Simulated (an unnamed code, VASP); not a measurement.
CuAlCl4 at 2 levels of theory: results, times and hardware

The system is a crystal of composition CuAlCl4. A relaxation of cell and atoms at the r²SCAN+rVV10 level (6 atoms, 6×6×6 k mesh) finished in 3.4 h in VASP, with 1 MPI rank on an AMD EPYC (Zen 5).

Starting cell: 6 atoms, space group I4/m, edges of 5.725 Å, angles of 113.9°, 113.9° and 100.9°, 23.68 Å³ per atom. Relaxation of cell and atoms, computed with VASP 6.6.1. Settings: plane waves to 660 eV with PAW (Al, Cl, Cu); a 6×6×6 k mesh; no spin polarisation. r²SCAN+rVV10 took 3.4 h with 1 MPI rank on an AMD EPYC (Zen 5). Result: relaxed volume 22.63 Å³/atom, gap 1.06 eV.

The time of r²SCAN+rVV10 includes a first relaxation with PBE, which took 44 min.

Starting cell: 6 atoms, space group I4, edges of 6.052 Å, angles of 98.9°, 98.9° and 133.7°, 24.56 Å³ per atom. Relaxation of cell and atoms, computed with the unnamed code. Further output: fields on a grid. Settings: plane waves to 420 eV with PAW; a 6×6×6 k mesh; no spin polarisation; PBEsol. Result: relaxed volume 23.68 Å³/atom, gap 0.71 eV.

Each step of the r²SCAN+rVV10 run was launched with:
    mpirun -np 1 vasp_std > vasp.out

Each time is the wall time of a single run on a host shared with other jobs, which makes it rough. Gaps are read on the k mesh, which can miss the band edges. Results belong to these settings; their convergence is not shown here.
